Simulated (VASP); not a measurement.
A run of VASP 6.6.1 is set up as follows.

INCAR

```
PREC = Accurate
ENCUT = 600
EDIFF = 1E-8
ISMEAR = -1
SIGMA = 0.05
LREAL = F
LASPH = T
NELM = 60
ALGO = Normal
ISIF = 3
LWAVE = F
LCHARG = T
NBANDS = 16
IBRION = 6
NFREE = 2
POTIM = 0.015
NSW = 1
```

Contents of KPOINTS:

```
regular mesh
0
Gamma
  6 6 6
```

POSCAR

```
GaP
1.0
    0.0000000000      2.7252500000      2.7252500000
    2.7252500000      0.0000000000      2.7252500000
    2.7252500000      2.7252500000      0.0000000000
Ga P
1 1
Direct
    0.0000000000      0.0000000000      0.0000000000
    0.7500000000      0.7500000000      0.7500000000
```

Potentials or basis: VASP PAW LDA potentials, release 64 (Ga_d, P).

Command:

```console
$ cat potpaw_LDA.64/Ga_d/POTCAR potpaw_LDA.64/P/POTCAR > POTCAR
$ mpirun -np 1 vasp_std > vasp.out
```

Predict the elastic constants C11, C12, C44.

130, 52, 68 GPa.

Estimate the Voigt bulk modulus.

78 GPa.

Estimate the highest phonon frequency at Γ, LO-TO splitting left out.

351 cm⁻¹.

Phonon frequencies in cm⁻¹ (negative: imaginary):
| q point | frequencies |
| --- | --- |
| (0.000, 0.000, 0.000) | 0 0 0 351 351 351 |

Pressure term: the cell is under a tension of 2.6 GPa (a pressure of −2.6 GPa), the mean of the first three numbers on OUTCAR's first "in kB" line. By the convention of its IBRION = 6 tables, VASP leaves the pressure out of the nine constants of the upper-left block (C11, C12, …, C33). The slopes of stress against strain, which give the moduli and decide stability, include it. So 2.6 GPa was taken from those nine, and the others, such as C44, are unchanged. That makes C11 130 GPa in place of 133, and the Voigt bulk modulus 78 GPa in place of 81.

Caveat: the cell is under stress, which shifts elastic constants.

The LDA elastic-constant run behind this (2 atoms in its input) took 2.8 min (wall time) on one MPI rank of Intel Xeon 6975P-C (Granite Rapids). The host was shared, so the time is rough.
